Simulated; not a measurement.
# GaSiH4O2Br at 11 levels of theory: results, times and hardware

GaSiH4O2Br (SMILES [OH][Ga]([Br])[O][SiH3]) has 9 atoms, and is taken here as neutral and with spin multiplicity 1. A run at the CCSD(T)/def2-TZVPP level (256 basis functions) needed 3.8 s, on one NVIDIA H100 GPU and 2 threads of an AMD EPYC 7R13 (Zen 3). Every run below took under a minute.

Neighbour distances include: Ga–Br 2.26 Å, Ga–O 1.77 Å, Si–O 1.64 Å, Si–H 1.49 Å. Single points, run with an electronic-structure code.

| Method | Basis | Energy (hartree) | Correlation energy (hartree) | HOMO–LUMO gap (eV) | Dipole (D) | Wall time | Hardware | Notes |
| --- | --- | --- | --- | --- | --- | --- | --- | --- |
| LDA | def2-TZVPP (256 functions) | −4932.75179 | – | 4.76 | – | 2.5 s | 2 threads, AMD EPYC 7R13 (Zen 3) |  |
| revPBE-D4 | def2-TZVPP (256 functions) | −4941.13180 | – | 5.04 | – | 4.1 s | 2 threads, AMD EPYC 7R13 (Zen 3) |  |
| B97M-V | def2-TZVPP (256 functions) | −4940.64065 | – | 5.55 | – | 16 s | 2 threads, AMD EPYC 7R13 (Zen 3) |  |
| r²SCAN-D4 | def2-TZVPP (256 functions) | −4941.47362 | – | 5.62 | 1.27 | 8.0 s | 2 threads, AMD EPYC 7R13 (Zen 3) | also forces |
| CAM-B3LYP-D4 | def2-TZVPP (256 functions) | −4941.80885 | – | 9.59 | – | 8.5 s | 2 threads, AMD EPYC 7R13 (Zen 3) |  |
| HSE06-D4 | def2-TZVPP (256 functions) | −4940.75445 | – | 6.53 | – | 8.0 s | 2 threads, AMD EPYC 7R13 (Zen 3) |  |
| PBE0-D4 | def2-TZVPP (256 functions) | −4940.76400 | – | 7.30 | – | 8.5 s | 2 threads, AMD EPYC 7R13 (Zen 3) |  |
| PBE-QIDH | def2-TZVPP (256 functions) | −4940.01567 | – | – | – | 12 s | 2 threads, AMD EPYC 7R13 (Zen 3) | 25 frozen orbitals |
| MP2 | def2-QZVPP (482 functions) | −4938.72484 | −1.70705 | – | – | 3.9 s | 1 × NVIDIA H100 + 2 threads, AMD EPYC 7R13 (Zen 3) | 25 frozen orbitals |
| RPA@PBE | def2-TZVPP (256 functions) | −4938.51592 | −1.69625 | – | – | 11 s | 2 threads, AMD EPYC 7R13 (Zen 3) | 25 frozen orbitals |
| CCSD(T) | def2-TZVPP (256 functions) | −4938.06371 | −1.15265 | – | – | 3.8 s | 1 × NVIDIA H100 + 2 threads, AMD EPYC 7R13 (Zen 3) | 25 frozen orbitals |

With matching settings and hardware, HSE06-D4/def2-TZVPP took about 1.9 times as long as revPBE-D4/def2-TZVPP, PBE-QIDH/def2-TZVPP about 2.8 times and RPA@PBE/def2-TZVPP about 2.6 times. No ratio to revPBE-D4/def2-TZVPP is drawn for some of the others, because of different hardware or settings or possibly different loads on the hosts.

The CCSD(T)/def2-TZVPP run was launched with `dft run in.yaml --threads 2 --pin off --events-out ev --progress --plain --max-ram 20480MiB --backend cuda --devices 0, --max-vram 18GiB`.

Each time is the wall time of a single run on a shared host, where other jobs can slow it. Other jobs may have used the GPU too. The program was a development build of December 2026, and later builds may differ in speed. Unless noted, its times include a search for a lower state from other starts. The results hold for the settings shown, and need not be converged.
